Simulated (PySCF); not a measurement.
# What KT2 and PBE0 cost for C6H10NOP

C6H10NOP (SMILES C#CP(C)(=N)CC(C)=O) has 19 atoms, and is taken here as neutral and with spin multiplicity 1. An NMR calculation at the PBE0/pcSseg-1 level (210 basis functions) took 63 s in PySCF, on 1 thread of an Arm Neoverse N1. Every run below took under five minutes.

Neighbour distances include: P–N 1.57 Å, C–P 1.79 to 1.82 Å, C–O 1.21 Å, C–C 1.22 to 1.52 Å. NMR calculations, run with PySCF 2.14.0 (with in-house routines). Settings: pcSseg-1 (210 functions); density fitting. Each run used 1 thread of an Arm Neoverse N1.
- KT2: 87 s; mean C shielding 106.3 ppm, mean H shielding 29.03 ppm, HOMO–LUMO gap 3.69 eV
- PBE0 (continuum solvent, cyclohexane): 63 s; mean C shielding 101.5 ppm, mean H shielding 29.08 ppm, HOMO–LUMO gap 5.96 eV

No ratio is drawn from the two times, since the runs differ in settings.

Each time is the wall time of a single run on a host shared with other jobs, which makes it rough. Results belong to these settings; their convergence is not shown here.
